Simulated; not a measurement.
# Timings for Ti2O2: PBE, CCSD(T) and more

Ti2O2 has 4 atoms, and is taken here as neutral and with spin multiplicity 1. A run at the CCSD(T)/def2-TZVPP level (190 basis functions) took 74 s, on 4 threads of an Arm Neoverse V1, building on an earlier run.

Neighbour distances: Ti–Ti 2.13 Å, Ti–O 1.84 Å. Single points, run with an electronic-structure code. Settings: no search from other starts. Each run used 4 threads of an Arm Neoverse V1.

| Method | Basis | Energy (hartree) | Correlation energy (hartree) | HOMO–LUMO gap (eV) | Wall time | Notes |
| --- | --- | --- | --- | --- | --- | --- |
| PBE-D4 | def2-TZVP (152 functions) | −1848.96099 | – | 1.05 | 1.6 s | started from an earlier run |
| r²SCAN-D4 | def2-TZVP (152 functions) | −1849.39415 | – | 1.27 | 4.3 s | started from an earlier run |
| HF | 6-31G (72 functions) | −1846.31242 | – | 6.62 | 0.95 s |  |
| B3LYP-D4 | def2-TZVP (152 functions) | −1849.54132 | – | 2.18 | 2.6 s | started from an earlier run |
| BHLYP-D4 | def2-TZVP (152 functions) | −1849.31321 | – | 3.62 | 7.0 s | started from an earlier run |
| PBE0-D4 | def2-TZVP (152 functions) | −1848.93500 | – | 2.51 | 2.4 s | started from an earlier run |
| PBE-QIDH | def2-TZVP (152 functions) | −1848.65705 | – | – | 7.0 s | 12 frozen orbitals; started from an earlier run |
| MP2 | def2-TZVP (152 functions) | −1847.80220 | −1.23447 | – | 11 s | 12 frozen orbitals; started from an earlier run |
| RPA@PBE | def2-TZVP (152 functions) | −1848.32035 | −1.90109 | – | 3.7 s | 12 frozen orbitals; started from an earlier run |

No ratio to PBE-D4/def2-TZVP is drawn for the higher levels, because of a start from an earlier run.

Another geometry was used too. Neighbour distances: Ti–Ti 2.53 Å, Ti–O 1.80 to 1.81 Å. Single points, computed with an electronic-structure code. Settings: no search from other starts; started from an earlier run. Each run used 4 threads of an Arm Neoverse V1.

| Method | Basis | Energy (hartree) | Correlation energy (hartree) | Dipole (D) | Wall time | Notes |
| --- | --- | --- | --- | --- | --- | --- |
| PBE-D4 | def2-TZVP (152 functions) | −1848.91819 | – | 0.28 | 2.8 s | also forces |
| CCSD(T) | def2-TZVPP (190 functions) | −1847.98111 | −1.36428 | – | 74 s | 12 frozen orbitals |

No cost ratio is given, since the runs differ in settings.

The CCSD(T)/def2-TZVPP run was launched with `dft run in.yaml --threads 4 --pin off --events-out ev --progress --plain --max-ram 3916MiB`.

Times are wall-clock times, each measured once on a shared host, where other jobs can slow it. The times of the program are those of a development build of December 2026. The results hold for the settings shown, and need not be converged.
